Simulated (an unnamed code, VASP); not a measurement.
# ScSF: results and run times by method

The system is a crystal of composition ScSF. A run at the HSE06 level (3 atoms, 6×6×6 k mesh) took 8.3 min in the unnamed code, on 1 thread of an Arm Neoverse V2.

Cell: 3 atoms, space group P-6m2, edges of 3.686, 3.686 and 3.611 Å, angles of 90°, 90° and 120°, 14.16 Å³ per atom. Single points, run with the unnamed code. Settings: no spin polarisation. Each one ran with 1 thread of an Arm Neoverse V2.

| Method | Basis | k mesh | Gap (eV) | Pressure (GPa) | Wall time | Notes |
| --- | --- | --- | --- | --- | --- | --- |
| PBE-D3(BJ) | PAW, 420 eV | 9×9×8 | 1.09 | – | 5.3 s | started from an earlier run; also analysis of states |
| r²SCAN | PAW, 500 eV | 9×9×8 | 1.48 | – | 8.5 s | started from an earlier run; also analysis of states |
| HSE06 | PAW, 420 eV | 6×6×6 | 2.16 | 0.9 | 8.3 min | also forces, stress, bands on a path, DOS, populations and fields on a grid |

No ratio to PBE-D3(BJ) is drawn for r²SCAN or HSE06, since the runs differ in settings.

The cell is the same as above. Single points with forces and stress, run with VASP 6.6.1. Settings: plane waves to 520 eV with PAW (F, S, Sc_sv); no spin polarisation.

| Method | k mesh | Gap (eV) | Pressure (GPa) | Hardware |
| --- | --- | --- | --- | --- |
| PBE-D3(BJ) | 10×10×8 | 1.09 | 0.3 | 1 MPI rank, AMD EPYC 7R43 (Zen 3) |
| r²SCAN | 9×9×8 | 1.48 | 2.3 | 1 MPI rank, AMD EPYC 7R43 (Zen 3) |
| HSE06 | 6×6×6 | 2.15 | 1.5 | 2 MPI ranks, Intel Xeon Platinum 8488C (Sapphire Rapids) |

The HSE06 (unnamed code) run was launched with `dft run input.yaml --threads 1 --pin off --max-ram 2048MiB --backend cpu --events-out ev --progress --plain --runs-dir out`.

Times are wall-clock times, each measured once on a host shared with other jobs, which makes it rough. The times of the unnamed code are those of a development build of December 2026. Gaps are read on the k mesh, which can miss the band edges. Results belong to these settings; their convergence is not shown here.
